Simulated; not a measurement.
# Timings for CH5BrGeOSi: r²SCAN, CCSD(T) and more

CH5BrGeOSi (SMILES O=C[SiH2][GeH2][Br]) has 10 atoms, and is taken here as neutral and with spin multiplicity 1. A run at the CCSD(T)/def2-SVP level (135 basis functions) took 69 s, on 2 threads of an Intel Xeon at 2.5 GHz (Skylake/Cascade Lake). Every run below took under five minutes.

Neighbour distances include: Ge–Br 2.34 Å, Ge–Si 2.38 Å, Si–C 1.94 Å, C–O 1.21 Å. Single points, run with an electronic-structure code. Each run used 2 threads of an Intel Xeon at 2.5 GHz (Skylake/Cascade Lake).

| Method | Basis | Energy (hartree) | Correlation energy (hartree) | Wall time | Notes |
| --- | --- | --- | --- | --- | --- |
| MP2 | def2-TZVPP (270 functions) | −5053.47605 | −1.03506 | 34 s | 25 frozen orbitals |
| CCSD(T) | def2-SVP (135 functions) | −5052.54638 | −0.92654 | 69 s | 25 frozen orbitals |

No cost ratio is given, since the runs differ in settings.

Another geometry was used too. Neighbour distances include: Ge–Br 2.31 Å, Ge–Si 2.37 Å, Si–C 1.92 Å, C–O 1.21 Å. Single point, run with an electronic-structure code. Settings: def2-SVP (135 functions); no search from other starts. r²SCAN-D4 took 5.7 s on 2 threads of an Intel Xeon at 2.5 GHz (Skylake/Cascade Lake). Result: energy −5056.14942 hartree, HOMO–LUMO gap 3.37 eV.

The CCSD(T)/def2-SVP run was launched with `dft run input.yaml --threads 2 --pin off --max-ram 5220MiB --events-out events.jsonl --progress --plain --runs-dir runs`.

Times are wall-clock times, each measured once on a shared host, where other jobs can slow it. The program was a development build of December 2026, and later builds may differ in speed. Unless noted, its times include a search for a lower state from other starts. The results hold for the settings shown, and need not be converged.
